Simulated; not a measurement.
# The cost of calculations on Hg2SeF6

The system is a crystal of composition Hg2SeF6. A run at the r²SCAN level (9 atoms, 8×8×8 k mesh) took 2.2 min, on 1 thread of an Arm Neoverse V2. Every run below took under five minutes.

Cell: 9 atoms, space group Fm-3m, edges of 5.992 Å, angles of 60°, 16.90 Å³ per atom. Single points with forces and stress, run with an electronic-structure code. Settings: no spin polarisation. Each one ran with 1 thread of an Arm Neoverse V2.
- PBE (plane waves to 420 eV with PAW; 4×4×4 mesh): 3.7 s; no gap, pressure 0.1 GPa, largest force 0.019 eV/Å
- r²SCAN (plane waves to 500 eV with PAW; 8×8×8 mesh; also bands on a path, DOS, Bader charges, populations and fields on a grid): 2.2 min; no gap, pressure −3.5 GPa, largest force 0.270 eV/Å

No cost ratio is given, since the runs differ in settings.

The r²SCAN run was launched with `dft run input.yaml --threads 1 --pin off --max-ram 2048MiB --backend cpu --events-out ev --progress --plain --runs-dir out`.

Each time is the wall time of a single run on a shared host, where other jobs can slow it. The times of the program are those of a development build of December 2026. Results belong to these settings; their convergence is not shown here.
